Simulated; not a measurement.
# The cost of calculations on C2H3AlBNa

C2H3AlBNa has 8 atoms, and is taken here as neutral and with spin multiplicity 1. A run at the r²SCAN-D4/def2-SVP level (90 basis functions) took 3.3 s, on 1 thread of an Arm Neoverse V1. Every run below took under ten seconds.

Neighbour distances include: Na–Al 3.29 Å, Al–C 1.92 Å, Na–C 2.23 Å, C–C 1.42 Å. Single points, computed with an electronic-structure code. Hardware for each run: 1 thread of an Arm Neoverse V1.

| Method | Basis | Energy (hartree) | Wall time | Notes |
| --- | --- | --- | --- | --- |
| r²SCAN-D4 | def2-SVP (90 functions) | −507.15756 | 3.3 s | no search from other starts |
| HF | STO-3G (36 functions) | −499.68105 | 0.22 s |  |

No cost ratio is given, since the runs differ in settings.

The r²SCAN-D4/def2-SVP run was launched with `dft run input.yaml --threads 1 --pin off --max-ram 2610MiB --events-out events.jsonl --progress --plain --runs-dir runs`.

Each time is the wall time of a single run on a shared host, where other jobs can slow it. The program was a development build of December 2026, and later builds may differ in speed. Unless noted, its times include a search for a lower state from other starts. Results belong to these settings; their convergence is not shown here.
